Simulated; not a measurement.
# CH5FNY: results and run times by method

CH5FNY (SMILES [CH3][Y]([NH2])[F]) has 9 atoms, and is taken here as neutral and with spin multiplicity 1. A run at the CCSD(T)/def2-TZVPP level (219 basis functions) finished in 1.8 min, on 4 threads of an Arm Neoverse V1. Every run below took under five minutes.

Neighbour distances include: Y–F 2.01 Å, Y–N 2.13 Å, Y–C 2.37 Å, N–H 1.01 Å. Single points, computed with an electronic-structure code. Settings: core potential. Each run used 4 threads of an Arm Neoverse V1.

| Method | Basis | Energy (hartree) | Correlation energy (hartree) | HOMO–LUMO gap (eV) | Dipole (D) | Wall time | Notes |
| --- | --- | --- | --- | --- | --- | --- | --- |
| LDA | def2-TZVPP (219 functions) | −232.64021 | – | 2.86 | – | 1.1 s |  |
| BLYP-D4 | def2-TZVPP (219 functions) | −234.16785 | – | 2.71 | – | 1.9 s |  |
| B97M-V | def2-TZVPP (219 functions) | −234.20334 | – | 3.33 | – | 8.0 s |  |
| r²SCAN-D4 | def2-TZVPP (219 functions) | −234.15615 | – | 3.57 | 1.90 | 4.0 s | also forces |
| CAM-B3LYP-D4 | def2-TZVPP (219 functions) | −234.13800 | – | 6.99 | – | 2.6 s |  |
| HSE06-D4 | def2-TZVPP (219 functions) | −234.00575 | – | 4.15 | – | 2.3 s |  |
| PBE0-D4 | def2-TZVPP (219 functions) | −234.01706 | – | 4.91 | – | 2.1 s |  |
| PBE0-DH | def2-TZVPP (219 functions) | −233.99381 | – | – | – | 4.1 s | 3 frozen orbitals |
| MP2 | def2-QZVPP (402 functions) | −233.78978 | −1.01830 | – | – | 12 s | 3 frozen orbitals |
| RPA@PBE | def2-TZVPP (219 functions) | −234.13670 | −1.43217 | – | – | 6.0 s | 3 frozen orbitals |
| CCSD(T) | def2-TZVPP (219 functions) | −233.73049 | −0.97244 | – | – | 1.8 min | 3 frozen orbitals |

With matching settings and hardware, PBE0-DH/def2-TZVPP took about 3.7 times as long as LDA/def2-TZVPP, RPA@PBE/def2-TZVPP about 5.5 times and CCSD(T)/def2-TZVPP about 100 times. No ratio to LDA/def2-TZVPP is drawn for r²SCAN-D4/def2-TZVPP or MP2/def2-QZVPP, since the runs differ in settings.

The CCSD(T)/def2-TZVPP run was launched with `dft run in.yaml --threads 4 --pin off --events-out ev --progress --plain --max-ram 10444MiB`.

Each time is the wall time of a single run on a host shared with other jobs, which makes it rough. The times of the program are those of a development build of December 2026. Unless noted, its times include a search for a lower state from other starts. Results belong to these settings; their convergence is not shown here.
